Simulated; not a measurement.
# The cost of calculations on MgCo4ZnS8

The system is a periodic cell of composition MgCo4ZnS8. A run at the r²SCAN level (14 atoms, 5×5×5 k mesh) finished in 11 min, on 1 thread of an Arm Neoverse V1.

Cell: 14 atoms, edges of 6.873 Å, angles of 60.1°, 16.41 Å³ per atom. Single points with forces, stress, populations and field gradients, run with an electronic-structure code. Settings: a 5×5×5 k mesh; spin-polarised. Each one ran with 1 thread of an Arm Neoverse V1.

| Method | Basis | Gap (eV) | Pressure (GPa) | Largest force (eV/Å) | Wall time | Notes |
| --- | --- | --- | --- | --- | --- | --- |
| PBE | PAW, 420 eV | 0.71 | −0.2 | 0.036 | 3.7 min |  |
| r²SCAN | PAW, 500 eV | 1.17 | −1.3 | – | 11 min | also fields on a grid |

No ratio is drawn from the two times, since the runs differ in settings.

The r²SCAN run was launched with `dft run input.yaml --threads 1 --pin off --max-ram 3072MiB --backend cpu --events-out ev --progress --plain --runs-dir out`.

Each time is the wall time of a single run on a host shared with other jobs, which makes it rough. The times of the program are those of a development build of December 2026. With spin, its times can include a search for a lower state. Gaps are read on the k mesh, which can miss the band edges. Some runs may not have reached the lowest state. Results belong to these settings; their convergence is not shown here.
